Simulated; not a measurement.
# Timings for C2H4O2S: ωB97X-V and B2GP-PLYP

C2H4O2S (SMILES O=C(S)CO) has 9 atoms, and is taken here as neutral and with spin multiplicity 3, which need not be its ground state. A run at the B2GP-PLYP/aug-pcseg-2 level (326 basis functions) took 2.9 min, on 2 threads of an Arm Neoverse V2.

Neighbour distances include: C–S 1.77 Å, C–O 1.20 to 1.39 Å, C–C 1.51 Å, S–H 1.34 Å. Single points, run with an electronic-structure code. Settings: unrestricted. Each run used 2 threads of an Arm Neoverse V2.

| Method | Basis | Energy (hartree) | Wall time | Notes |
| --- | --- | --- | --- | --- |
| ωB97X-V | def2-TZVPD (236 functions) | −627.06112 | 30 s |  |
| B2GP-PLYP | aug-pcseg-2 (326 functions) | −626.80668 | 2.9 min | 9 frozen orbitals; also forces |

No ratio is drawn from the two times, since the runs differ in settings.

The B2GP-PLYP/aug-pcseg-2 run was launched with `dft run in.yaml --threads 2 --pin off --events-out ev --progress --plain --max-ram 4352MiB`.

Times are wall-clock times, each measured once on a shared host, where other jobs can slow it. The program was a development build of December 2026, and later builds may differ in speed. Unless noted, its times include a search for a lower state from other starts. The results hold for the settings shown, and need not be converged.
